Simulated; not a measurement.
# Timings for C3H10AlNSi: HF and r²SCAN

C3H10AlNSi has 16 atoms, and is taken here as neutral and with spin multiplicity 1. A run at the r²SCAN-D4/def2-SVP level (142 basis functions) needed 2.4 s, on 4 threads of an Arm Neoverse V1.

Neighbour distances include: Si–N 1.73 Å, Si–C 1.90 Å, Al–N 1.83 Å, Al–C 2.43 Å. Single points, run with an electronic-structure code. Hardware for each run: 4 threads of an Arm Neoverse V1.
- r²SCAN-D4 (def2-SVP, 142 functions; no search from other starts): 2.4 s; energy −706.57417 hartree
- HF (STO-3G, 48 functions): 0.20 s; energy −696.40580 hartree

No cost ratio is given, since the runs differ in settings.

The r²SCAN-D4/def2-SVP run was launched with `dft run input.yaml --threads 4 --pin off --max-ram 7830MiB --events-out events.jsonl --progress --plain --runs-dir runs`.

Times are wall-clock times, each measured once on a shared host, where other jobs can slow it. The times of the program are those of a development build of December 2026. Unless noted, its times include a search for a lower state from other starts. Results belong to these settings; their convergence is not shown here.
